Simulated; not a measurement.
# What HF and r²SCAN cost for CH6BGeLi

CH6BGeLi has 10 atoms, and is taken here as neutral and with spin multiplicity 1. A run at the r²SCAN-D4/def2-SVP level (99 basis functions) finished in 2.1 s, on 2 threads of an Arm Neoverse V1.

Neighbour distances include: Ge–C 2.05 Å, Li–Ge 2.65 Å, B–C 1.52 Å, Li–C 2.32 Å. Single points, run with an electronic-structure code. Hardware for each run: 2 threads of an Arm Neoverse V1.
- r²SCAN-D4 (def2-SVP, 99 functions; no search from other starts): 2.1 s; energy −2150.60430 hartree
- HF (STO-3G, 39 functions): 0.24 s; energy −2124.24232 hartree

No cost ratio is given, since the runs differ in settings.

The r²SCAN-D4/def2-SVP run was launched with `dft run input.yaml --threads 2 --pin off --max-ram 4350MiB --events-out events.jsonl --progress --plain --runs-dir runs`.

Times are wall-clock times, each measured once on a shared host, where other jobs can slow it. The program was a development build of December 2026, and later builds may differ in speed. Unless noted, its times include a search for a lower state from other starts. Results belong to these settings; their convergence is not shown here.
